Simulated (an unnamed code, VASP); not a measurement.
# Al7B14 at 2 levels of theory: results, times and hardware

The system is a slab of composition Al7B14. A relaxation of the atoms at the r²SCAN+rVV10 level (21 atoms, 10×7×1 k mesh) finished in 5.7 min in the unnamed code, on 4 threads of an Intel Xeon at 2.5 GHz (Skylake/Cascade Lake).

Starting cell: 21 atoms, edges of 3.256, 5.189 and 22.988 Å, angles of 90°. Relaxation of the atoms, computed with the unnamed code. Settings: plane waves to 500 eV with PAW (an earlier set); a 10×7×1 k mesh; no spin polarisation. r²SCAN+rVV10 took 5.7 min on 4 threads of an Intel Xeon at 2.5 GHz (Skylake/Cascade Lake). Result: no gap.

Another structure of this composition: 21 atoms, edges of 3.231, 5.150 and 22.920 Å, angles of 90°. Single point with forces and stress, run with VASP 6.6.1. Settings: plane waves to 420 eV with PAW (Al, B); a 12×8×1 k mesh; no spin polarisation; LDA. Result: no gap, largest force 0.022 eV/Å.

The r²SCAN+rVV10 run was launched with `dft run input.yaml --threads 4 --pin off --max-ram 12288MiB --backend cpu --events-out ev --progress --plain --runs-dir out`.

Times are wall-clock times, each measured once on a host shared with other jobs, which makes it rough. The times of the unnamed code are those of a development build of December 2026. Results belong to these settings; their convergence is not shown here.
